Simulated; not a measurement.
How long does MP2 take for C4W4?

C4W4 has 8 atoms, and is taken here as neutral and with spin multiplicity 5, which need not be its ground state. A run at the MP2/def2-TZVP level (284 basis functions) took 32 s, on 4 threads of an Arm Neoverse V1, building on an earlier run. Every run below took under a minute.

Neighbour distances: W–W 2.34 to 3.08 Å, W–C 1.86 to 2.47 Å, C–C 1.34 Å. Single points, computed with an electronic-structure code. Settings: def2-TZVP (284 functions); unrestricted; no search from other starts; core potential; started from an earlier run. Each one ran with 4 threads of an Arm Neoverse V1.

Method     Energy (hartree)  Correlation energy (hartree)  Wall time  Notes
LDA        −418.90238        –                             9.5 s
PBE-D4     −420.68181        –                             18 s
r²SCAN-D4  −420.71285        –                             46 s
B3LYP-D4   −420.70630        –                             41 s
PBE0-D4    −420.41254        –                             41 s
MP2        −418.90705        −2.17307                      32 s       4 frozen orbitals

No ratio to PBE-D4 is drawn for the higher levels, because of a start from an earlier run. ⟨S²⟩ of the unrestricted determinant reaches 9.56, against 6.00 for a pure spin state.

The MP2 run was launched with:
    dft run in.yaml --threads 4 --pin off --events-out ev --progress --plain --max-ram 4787MiB

Times are wall-clock times, each measured once on a host shared with other jobs, which makes it rough. The program was a development build of December 2026, and later builds may differ in speed. Results belong to these settings; their convergence is not shown here.
